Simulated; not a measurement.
# The cost of calculations on CH6B2

CH6B2 has 9 atoms, and is taken here as neutral and with spin multiplicity 1. A run at the CCSD(T)/def2-TZVPP level (177 basis functions) needed 48 s, on 2 threads of an AMD EPYC. Every run below took under a minute.

Neighbour distances: B–C 1.57 Å, B–B 1.61 Å, C–H 1.09 Å, B–H 1.19 to 1.36 Å. Single points, run with an electronic-structure code. Settings: def2-TZVPP (177 functions). Each one ran with 2 threads of an AMD EPYC.

| Method | Energy (hartree) | Correlation energy (hartree) | HOMO–LUMO gap (eV) | Wall time | Notes |
| --- | --- | --- | --- | --- | --- |
| PBE-D4 | −91.25040 | – | – | 4.8 s |  |
| r²SCAN-D4 | −91.33488 | – | – | 8.0 s |  |
| B3LYP-D4 | −91.41691 | – | – | 6.1 s |  |
| PBE0-D4 | −91.27538 | – | 7.16 | 7.0 s |  |
| ωB97M-V | −91.33071 | – | – | 15 s |  |
| CCSD(T) | −91.15817 | −0.46541 | – | 48 s | 3 frozen orbitals |

With matching settings and hardware, r²SCAN-D4 took about 1.7 times as long as PBE-D4, ωB97M-V about 3.0 times and CCSD(T) about 10 times.

The CCSD(T) run was launched with `dft run in.yaml --threads 2 --pin off --events-out ev --progress --plain --max-ram 4352MiB`.

Each time is the wall time of a single run on a host shared with other jobs, which makes it rough. The times of the program are those of a development build of December 2026. Unless noted, its times include a search for a lower state from other starts. Results belong to these settings; their convergence is not shown here.
